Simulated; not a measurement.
# C2H5F3N2Si2: results and run times by method

C2H5F3N2Si2 (SMILES N#C[SiH2]N[SiH2]C(F)(F)F) has 14 atoms, and is taken here as neutral and with spin multiplicity 1. A run at the CCSD(T)/def2-SVP level (159 basis functions) needed 2.8 min, on 2 threads of an Intel Xeon at 2.5 GHz (Skylake/Cascade Lake). Every run below took under five minutes.

Neighbour distances include: Si–N 1.73 to 1.74 Å, Si–C 1.86 to 1.93 Å, C–F 1.34 to 1.35 Å, C–N 1.16 Å. Single points, computed with an electronic-structure code. Each run used 2 threads of an Intel Xeon at 2.5 GHz (Skylake/Cascade Lake).
- PBE0 (def2-SVPD, 237 functions; also forces): 32 s; energy −1066.01462 hartree, HOMO–LUMO gap 7.25 eV, dipole 4.35 D
- MP2 (def2-TZVPP, 371 functions; 17 frozen orbitals): 56 s; energy −1065.70591 hartree, correlation energy −1.67933 hartree
- CCSD(T) (def2-SVP, 159 functions; 17 frozen orbitals): 2.8 min; energy −1064.61719 hartree, correlation energy −1.39887 hartree

No ratio to PBE0/def2-SVPD is drawn for MP2/def2-TZVPP or CCSD(T)/def2-SVP, since the runs differ in settings.

Another geometry was used too. Neighbour distances include: Si–N 1.72 to 1.75 Å, Si–C 1.87 to 1.94 Å, C–F 1.35 Å, C–N 1.15 Å. Single point, run with an electronic-structure code. Settings: def2-SVP (159 functions); no search from other starts. r²SCAN-D4 took 6.0 s on 2 threads of an Intel Xeon at 2.5 GHz (Skylake/Cascade Lake). Result: energy −1066.43796 hartree, HOMO–LUMO gap 5.78 eV.

The CCSD(T)/def2-SVP run was launched with `dft run input.yaml --threads 2 --pin off --max-ram 5220MiB --events-out events.jsonl --progress --plain --runs-dir runs`.

Each time is the wall time of a single run on a shared host, where other jobs can slow it. The program was a development build of December 2026, and later builds may differ in speed. Unless noted, its times include a search for a lower state from other starts. Results belong to these settings; their convergence is not shown here.
